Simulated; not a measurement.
# The cost of calculations on C2H8ClFSi2

C2H8ClFSi2 (SMILES F[SiH2]C[SiH2]CCl) has 14 atoms, and is taken here as neutral and with spin multiplicity 1. A run at the CCSD(T)/def2-SVP level (136 basis functions) needed 17 s, on 4 threads of an Arm Neoverse V1. Every run below took under a minute.

Neighbour distances include: C–Cl 1.81 Å, Si–F 1.64 Å, Si–C 1.87 to 1.90 Å, Si–H 1.49 Å. Single points, run with an electronic-structure code. Hardware for each run: 4 threads of an Arm Neoverse V1.
- MP2 (def2-TZVPP, 331 functions; 18 frozen orbitals): 8.4 s; energy −1218.42840 hartree, correlation energy −1.03871 hartree
- CCSD(T) (def2-SVP, 136 functions; 18 frozen orbitals): 17 s; energy −1217.70119 hartree, correlation energy −0.89572 hartree

No ratio is drawn from the two times, since the runs differ in settings.

Another geometry was used too. Neighbour distances include: C–Cl 1.79 Å, Si–F 1.61 Å, Si–C 1.90 to 1.91 Å, Si–H 1.45 to 1.47 Å. Single point, run with an electronic-structure code. Settings: def2-SVP (136 functions); no search from other starts. r²SCAN-D4 took 1.9 s on 4 threads of an Arm Neoverse V1. Result: energy −1219.48374 hartree.

The CCSD(T)/def2-SVP run was launched with `dft run input.yaml --threads 4 --pin off --max-ram 7830MiB --events-out events.jsonl --progress --plain --runs-dir runs`.

Times are wall-clock times, each measured once on a shared host, where other jobs can slow it. The times of the program are those of a development build of December 2026. Unless noted, its times include a search for a lower state from other starts. The results hold for the settings shown, and need not be converged.
